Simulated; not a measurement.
# B7F8 at 3 levels of theory: results, times and hardware

B7F8 has 15 atoms, and is taken here with a charge of −1 and with spin multiplicity 1. A run at the PBE0-D4/def2-SVP level (210 basis functions) finished in 7.0 s, on 4 threads of an Arm Neoverse V2, building on an earlier run. Every run below took under ten seconds.

Neighbour distances: B–F 1.35 to 1.39 Å, B–B 1.59 to 2.08 Å. Single points, computed with an electronic-structure code. Settings: def2-SVP (210 functions); no search from other starts; started from an earlier run. Each run used 4 threads of an Arm Neoverse V2.
- PBE-D4 (also forces): 4.7 s; energy −971.47058 hartree, HOMO–LUMO gap 2.86 eV
- r²SCAN-D4: 9.0 s; energy −972.01812 hartree, HOMO–LUMO gap 3.23 eV
- PBE0-D4: 7.0 s; energy −971.48399 hartree, HOMO–LUMO gap 4.93 eV

No ratio to PBE-D4 is drawn for r²SCAN-D4 or PBE0-D4, since the runs differ in settings.

The PBE0-D4 run was launched with `dft run in.yaml --threads 4 --pin off --events-out ev --progress --plain --max-ram 6963MiB`.

Each time is the wall time of a single run on a host shared with other jobs, which makes it rough. The times of the program are those of a development build of December 2026. The results hold for the settings shown, and need not be converged.
